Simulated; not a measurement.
Timings for KScMo2O8: PBE, HSE06 and more

The system is a crystal of composition KScMo2O8. A run at the HSE06 level (12 atoms, 6×6×2 k mesh) took 1.9 min, on 8 threads of an Arm Neoverse V2. Every run below took under five minutes.

Cell: 12 atoms, space group P-3m1, edges of 5.792, 5.792 and 7.167 Å, angles of 90°, 90° and 120°, 17.35 Å³ per atom. Single points with forces, stress and bands on a path, computed with an electronic-structure code. Settings: no spin polarisation. Each one ran with 8 threads of an Arm Neoverse V2.

Method  Basis        k mesh  Gap (eV)  Pressure (GPa)  Largest force (eV/Å)  Wall time  Notes
PBE     PAW, 420 eV  6×6×4   3.69      3.0             0.500                 6.3 s
r²SCAN  PAW, 500 eV  6×6×4   4.11      0.0             0.003                 6.1 s
HSE06   PAW, 420 eV  6×6×2   5.19      −1.7            0.870                 1.9 min    also fields on a grid
PBE0    PAW, 420 eV  6×6×2   5.96      −1.7            0.876                 2.1 min

No ratio to PBE is drawn for r²SCAN, HSE06 or PBE0, since the runs differ in settings.

Starting cell: 12 atoms, space group P-3m1, edges of 5.854, 5.854 and 7.438 Å, angles of 90°, 90° and 120°, 18.40 Å³ per atom. Relaxation of cell and atoms, run with an electronic-structure code. Settings: plane waves to 500 eV with PAW; a 6×6×4 k mesh; no spin polarisation. r²SCAN took 26 s on 8 threads of an Arm Neoverse V2. Result: relaxed volume 17.35 Å³/atom, gap 4.11 eV.

The HSE06 run was launched with:
    dft run input.yaml --threads 8 --pin off --max-ram 11059MiB --backend cpu --events-out ev --progress --plain --runs-dir out

Each time is the wall time of a single run on a shared host, where other jobs can slow it. The program was a development build of December 2026, and later builds may differ in speed. Gaps are read on the k mesh, which can miss the band edges. The results hold for the settings shown, and need not be converged.
